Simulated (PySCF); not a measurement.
# What BP86 and B3LYP cost for Ir2

Ir2 has 2 atoms, and is taken here as neutral and with spin multiplicity 3, which need not be its ground state. A run at the B3LYP level (64 basis functions) needed 1.9 s in PySCF, on 2 threads of an Arm Neoverse V1, building on an earlier run. Every run below took under ten seconds.

Neighbour distances: Ir–Ir 2.24 Å. Single points with forces, computed with PySCF 2.14.0. Settings: Ir def2-SVP with ECP60 (64 functions); unrestricted; density fitting; started from an earlier run. Each one ran with 2 threads of an Arm Neoverse V1.

| Method | Energy (hartree) | Wall time |
| --- | --- | --- |
| BP86 | −208.86467 | 1.9 s |
| revPBE | −208.75973 | 1.9 s |
| r²SCAN | −208.66320 | 2.7 s |
| B3LYP | −208.63458 | 1.9 s |

No ratio to BP86 is drawn for r²SCAN or B3LYP, because of a start from an earlier run. ⟨S²⟩ of the unrestricted determinant reaches 3.12, against 2.00 for a pure spin state.

The B3LYP run was launched with `OMP_NUM_THREADS=2 python run.py`.

Times are wall-clock times, each measured once on a shared host, where other jobs can slow it. Results belong to these settings; their convergence is not shown here.
